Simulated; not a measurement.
# Li63GaS32: results and run times by method

The system is a supercell of composition Li63GaS32 with a charge of +1 per cell. A run at the HSE06 level (96 atoms, 1×1×1 shifted k mesh) took 44 s, on one NVIDIA GB200 GPU and 8 threads of an Arm Neoverse V2. Every run below took under a minute.

Cell: 96 atoms, edges of 11.314 Å, angles of 90°, 15.09 Å³ per atom. Single point with forces, populations and analysis of states, computed with an electronic-structure code. Settings: plane waves to 420 eV with PAW; a 1×1×1 shifted k mesh; spin-polarised; symmetry off. HSE06 took 44 s on one NVIDIA GB200 GPU and 8 threads of an Arm Neoverse V2. Result: largest force 0.048 eV/Å.

At one k point in this cell, the results of HSE06 may be off.

Starting cell: 96 atoms, edges of 11.314 Å, angles of 90°, 15.09 Å³ per atom. Its atoms' positions may differ from those above. Relaxation of the atoms, computed with an electronic-structure code. Further output: populations. Settings: plane waves to 420 eV with PAW; a 1×1×1 shifted k mesh; spin-polarised; symmetry off. PBEsol took 5.0 s on one NVIDIA GB200 GPU and 8 threads of an Arm Neoverse V2. Result: gap 0.31 eV, net moment 1.00 μB.

The HSE06 run was launched with `dft run in.yaml --threads 8 --pin off --max-ram 118750MiB --runs-dir r --events-out ev --progress --plain --backend cuda --devices 0, --max-vram 170GiB`.

Times are wall-clock times, each measured once on a shared host, where other jobs can slow it. Other jobs may have used the GPU too. The program was a development build of December 2026, and later builds may differ in speed. With spin, its times can include a search for a lower state. Gaps lie between the cell's highest filled and lowest empty level on the k mesh. The results hold for the settings shown, and need not be converged.
